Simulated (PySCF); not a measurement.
# The cost of calculations on C5H8NP

C5H8NP (SMILES CCc1[nH]ccp1) has 15 atoms, and is taken here as neutral and with spin multiplicity 1. An NMR calculation at the B3LYP/pcSseg-1 level (166 basis functions) finished in 17 s in PySCF, on 1 thread of an Arm Neoverse V2. Every run below took under a minute.

Neighbour distances include: C–P 1.73 to 1.77 Å, C–N 1.36 to 1.37 Å, C–C 1.37 to 1.53 Å, N–H 1.01 Å. NMR calculations, computed with PySCF 2.14.0 (with in-house routines). Settings: pcSseg-1 (166 functions); density fitting. Each one ran with 1 thread of an Arm Neoverse V2.
- B3LYP: 17 s; mean C shielding 80.2 ppm, mean H shielding 27.44 ppm, HOMO–LUMO gap 5.64 eV
- PBE0 (continuum solvent, chloroform): 17 s; mean C shielding 86.0 ppm, mean H shielding 27.11 ppm, HOMO–LUMO gap 6.06 eV

No ratio is drawn from the two times, since the runs differ in settings.

Each time is the wall time of a single run on a shared host, where other jobs can slow it. Results belong to these settings; their convergence is not shown here.
